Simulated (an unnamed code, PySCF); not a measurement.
# How long does CCSD(T) take for C5H8FN?

C5H8FN (SMILES FC1CCC=NC1) has 15 atoms, and is taken here as neutral and with spin multiplicity 1. A run at the CCSD(T)/def2-SVP level (138 basis functions) needed 31 s in the unnamed code, on 4 threads of an Arm Neoverse V1.

Neighbour distances: C–F 1.38 Å, C–N 1.25 to 1.43 Å, C–C 1.50 to 1.53 Å, C–H 1.08 to 1.10 Å. NMR calculations with field gradients, run with PySCF 2.14.0 (with in-house routines). Settings: density fitting. Each one ran with 1 thread of an Arm Neoverse V2.
- LDA (cc-pVDZ, 138 functions): mean C shielding 121.7 ppm, mean H shielding 27.56 ppm, HOMO–LUMO gap 4.18 eV
- PBE0 (pcSseg-1, 159 functions; also fields on a grid): mean C shielding 111.7 ppm, mean H shielding 28.07 ppm, HOMO–LUMO gap 6.90 eV

Another geometry was used too. Neighbour distances: C–F 1.40 Å, C–N 1.27 to 1.46 Å, C–C 1.51 to 1.53 Å, C–H 1.10 to 1.11 Å. Single points, run with the unnamed code. Hardware for each run: 4 threads of an Arm Neoverse V1.
- MP2 (def2-TZVPP, 329 functions; 7 frozen orbitals): 9.3 s; energy −349.28001 hartree, correlation energy −1.27590 hartree
- CCSD(T) (def2-SVP, 138 functions; 7 frozen orbitals): 31 s; energy −348.72438 hartree, correlation energy −1.12056 hartree

No ratio is drawn from the two times, since the runs differ in settings.

Another geometry was used too. Neighbour distances: C–F 1.39 Å, C–N 1.25 to 1.43 Å, C–C 1.50 to 1.53 Å, C–H 1.08 to 1.10 Å. Single point, computed with the unnamed code. Settings: def2-SVP (138 functions); no search from other starts. r²SCAN-D4 took 1.8 s on 4 threads of an Arm Neoverse V1. Result: energy −349.47026 hartree.

The CCSD(T)/def2-SVP run was launched with `dft run input.yaml --threads 4 --pin off --max-ram 7830MiB --events-out events.jsonl --progress --plain --runs-dir runs`.

Each time is the wall time of a single run on a host shared with other jobs, which makes it rough. The unnamed code was a development build of December 2026, and later builds may differ in speed. Unless noted, its times include a search for a lower state from other starts. The results hold for the settings shown, and need not be converged.
